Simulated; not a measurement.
# How long does full CI take for NaAsH?

NaAsH has 3 atoms, and is taken here with a charge of +1 and with spin multiplicity 5, which need not be its ground state. A run at the full CI/cc-pVDZ level (50 basis functions) needed 90 s, on 1 thread of an Arm Neoverse V1. Every run below took under five minutes.

Neighbour distances: As–H 1.54 Å. No bond of normal length joins AsH and Na, which come within 3.87 Å. Single points, computed with an electronic-structure code.

| Method | Basis | Energy (hartree) | Correlation energy (hartree) | Wall time | Hardware | Notes |
| --- | --- | --- | --- | --- | --- | --- |
| PBE | cc-pVTZ (91 functions) | −2397.90399 | – | 3.5 s | 1 thread, Arm Neoverse V2 | unrestricted |
| revPBE | cc-pVTZ (91 functions) | −2398.14682 | – | 3.5 s | 1 thread, Arm Neoverse V2 | unrestricted |
| r²SCAN | cc-pVTZ (91 functions) | −2398.32121 | – | 6.5 s | 1 thread, Arm Neoverse V2 | unrestricted |
| HF | cc-pVTZ (91 functions) | −2396.30838 | – | 1.1 s | 1 thread, Arm Neoverse V2 | unrestricted |
| B3LYP | cc-pVTZ (91 functions) | −2398.40758 | – | 4.4 s | 1 thread, Arm Neoverse V2 | unrestricted |
| PBE0 | cc-pVTZ (91 functions) | −2397.98540 | – | 3.4 s | 1 thread, Arm Neoverse V2 | unrestricted |
| ωB97M-V | cc-pVTZ (91 functions) | −2398.20428 | – | 16 s | 1 thread, Arm Neoverse V2 | unrestricted |
| B2PLYP | cc-pVTZ (91 functions) | −2397.82284 | – | 5.0 s | 1 thread, Arm Neoverse V2 | 19 frozen orbitals; unrestricted |
| MP2 | def2-SVPD (64 functions) | −2395.98590 | −0.06704 | 0.57 s | 1 thread, Arm Neoverse V1 | 19 frozen orbitals; restricted open-shell; no search from other starts |
| RPA@PBE | cc-pVTZ (91 functions) | −2396.47043 | −0.18598 | 4.8 s | 1 thread, Arm Neoverse V2 | 19 frozen orbitals; unrestricted |
| CCSD(T) | cc-pVTZ (91 functions) | −2396.40367 | −0.09529 | 4.8 s | 1 thread, Arm Neoverse V2 | 19 frozen orbitals; unrestricted |
| CCSDT | 6-31G* (56 functions) | −2396.02126 | −0.07543 | 29 s | 1 thread, Arm Neoverse V1 | 19 frozen orbitals; restricted open-shell; also forces |
| CCSDT(Q) | cc-pVTZ (91 functions) | −2396.40446 | −0.09609 | 52 s | 1 thread, Arm Neoverse V2 | 19 frozen orbitals; unrestricted |
| full CI | cc-pVDZ (50 functions) | −2396.30760 | – | 90 s | 1 thread, Arm Neoverse V1 | 19 frozen orbitals; restricted open-shell |

No ratio to PBE/cc-pVTZ is drawn for the higher levels, because of different hardware or settings or searches for a lower state. CCSDT(Q)/cc-pVTZ lies 0.79 millihartree below CCSD(T)/cc-pVTZ.

The full CI/cc-pVDZ run was launched with `dft run in.yaml --threads 1 --pin off --events-out ev --progress --plain --max-ram 2393MiB`.

Each time is the wall time of a single run on a host shared with other jobs, which makes it rough. The program was a development build of December 2026, and later builds may differ in speed. Unless noted, its times include a search for a lower state from other starts. The results hold for the settings shown, and need not be converged.
